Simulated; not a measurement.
# Hf6AsN5: results and run times by method

The system is a crystal of composition Hf6AsN5. A relaxation of cell and atoms at the r²SCAN level (12 atoms, 6×6×6 k mesh) finished in 7.1 min, on 2 threads of an Arm Neoverse V1. Every run below took under ten minutes.

Starting cell: 12 atoms, space group P-31m, edges of 5.638, 5.605 and 5.605 Å, angles of 120°, 90° and 90°, 12.79 Å³ per atom. Relaxation of cell and atoms, run with an electronic-structure code. Further output: fields on a grid. Settings: plane waves to 500 eV with PAW; a 6×6×6 k mesh; no spin polarisation. r²SCAN took 7.1 min on 2 threads of an Arm Neoverse V1. Result: relaxed volume 12.92 Å³/atom, no gap.

Starting cell: 12 atoms, space group P-31m, edges of 5.602, 5.572 and 5.572 Å, angles of 120°, 90° and 90°, 12.55 Å³ per atom. Relaxation of cell and atoms, run with an electronic-structure code. Settings: plane waves to 420 eV with PAW; a 6×6×6 k mesh; no spin polarisation. PBEsol took 91 s on 2 threads of an Intel Xeon 6975P-C (Granite Rapids). Result: relaxed volume 12.69 Å³/atom, no gap.

The r²SCAN run was launched with `dft run input.yaml --threads 2 --pin off --max-ram 5120MiB --backend cpu --events-out ev --progress --plain --runs-dir out`.

Times are wall-clock times, each measured once on a shared host, where other jobs can slow it. The times of the program are those of a development build of December 2026. Results belong to these settings; their convergence is not shown here.
